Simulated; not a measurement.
# Timings for InGaH3O2: HF and r²SCAN

InGaH3O2 has 7 atoms, and is taken here as neutral and with spin multiplicity 2. A run at the r²SCAN-D4/def2-SVP level (101 basis functions) needed 5.7 s, on 2 threads of an Arm Neoverse V2.

Neighbour distances include: In–Ga 3.19 Å, In–O 2.16 Å, Ga–O 1.75 to 1.83 Å, Ga–H 1.54 to 1.60 Å. Single points, run with an electronic-structure code. Settings: unrestricted. Hardware for each run: 2 threads of an Arm Neoverse V2.

| Method | Basis | Energy (hartree) | Wall time | Notes |
| --- | --- | --- | --- | --- |
| r²SCAN-D4 | def2-SVP (101 functions) | −2266.87717 | 5.7 s | no search from other starts; core potential |
| HF | STO-3G (58 functions) | −7733.26925 | 9.6 s |  |

No cost ratio is given, since the runs differ in settings.

The r²SCAN-D4/def2-SVP run was launched with `dft run input.yaml --threads 2 --pin off --max-ram 4350MiB --events-out events.jsonl --progress --plain --runs-dir runs`.

Times are wall-clock times, each measured once on a host shared with other jobs, which makes it rough. The times of the program are those of a development build of December 2026. Unless noted, its times include a search for a lower state from other starts. Results belong to these settings; their convergence is not shown here.
